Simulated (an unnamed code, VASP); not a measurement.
# How long does r²SCAN take for LaTe3?

The system is a periodic cell of composition LaTe3. A run at the r²SCAN level (32 atoms, 3×3×2 shifted k mesh) took 71 s in the unnamed code, on 8 threads of an Arm Neoverse V1.

Cell: 32 atoms, space group Cmcm, edges of 8.853, 8.856 and 13.794 Å, angles of 99.2°, 90° and 90°, 33.36 Å³ per atom. Single point with forces, stress and fields on a grid, run with the unnamed code. Settings: plane waves to 500 eV with PAW; a 3×3×2 shifted k mesh; no spin polarisation. r²SCAN took 71 s on 8 threads of an Arm Neoverse V1. Result: no gap, pressure 0.0 GPa, largest force 0.067 eV/Å.

Another cell: 32 atoms, space group Cmcm, edges of 8.727, 8.740 and 13.337 Å, angles of 99.4°, 90° and 90°, 31.36 Å³ per atom. Single point with forces and stress, computed with VASP 6.6.1. Settings: plane waves to 520 eV with PAW (La, Te); a 3×3×2 shifted k mesh; no spin polarisation; PBEsol. Result: no gap, pressure 0.0 GPa, largest force 0.091 eV/Å.

The r²SCAN run was launched with `dft run input.yaml --threads 8 --pin off --max-ram 14336MiB --backend cpu --events-out ev --progress --plain --runs-dir out`.

Times are wall-clock times, each measured once on a host shared with other jobs, which makes it rough. The times of the unnamed code are those of a development build of December 2026. Results belong to these settings; their convergence is not shown here.
